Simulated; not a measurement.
# How long does RPA@PBE take for Ti2N2?

Ti2N2 has 4 atoms, and is taken here as neutral and with spin multiplicity 1. A run at the RPA@PBE/def2-TZVP level (152 basis functions) took 6.5 s, on 4 threads of an Arm Neoverse V2, building on an earlier run. Every run below took under a minute.

Neighbour distances: Ti–Ti 2.51 Å, Ti–N 1.77 Å. Single points, computed with an electronic-structure code. Settings: def2-TZVP (152 functions); no search from other starts; started from an earlier run. Each one ran with 4 threads of an Arm Neoverse V2.

| Method | Energy (hartree) | Correlation energy (hartree) | HOMO–LUMO gap (eV) | Wall time | Notes |
| --- | --- | --- | --- | --- | --- |
| PBE-D4 | −1807.95958 | – | 0.67 | 1.6 s |  |
| r²SCAN-D4 | −1808.36986 | – | 0.77 | 4.0 s |  |
| HF | −1805.60640 | – | 4.39 | 5.0 s |  |
| CAM-B3LYP-D4 | −1808.44939 | – | 3.24 | 4.2 s |  |
| PBE0-D4 | −1807.92997 | – | 1.69 | 2.5 s |  |
| ωB97M-V | −1808.28696 | – | 4.58 | 28 s |  |
| MP2 | −1806.91140 | −1.30496 | – | 6.5 s | 12 frozen orbitals |
| RPA@PBE | −1807.31061 | −1.82266 | – | 6.5 s | 12 frozen orbitals |

No ratio to PBE-D4 is drawn for the higher levels, because of a start from an earlier run.

The RPA@PBE run was launched with `dft run in.yaml --threads 4 --pin off --events-out ev --progress --plain --max-ram 3916MiB`.

Times are wall-clock times, each measured once on a host shared with other jobs, which makes it rough. The times of the program are those of a development build of December 2026. The results hold for the settings shown, and need not be converged.
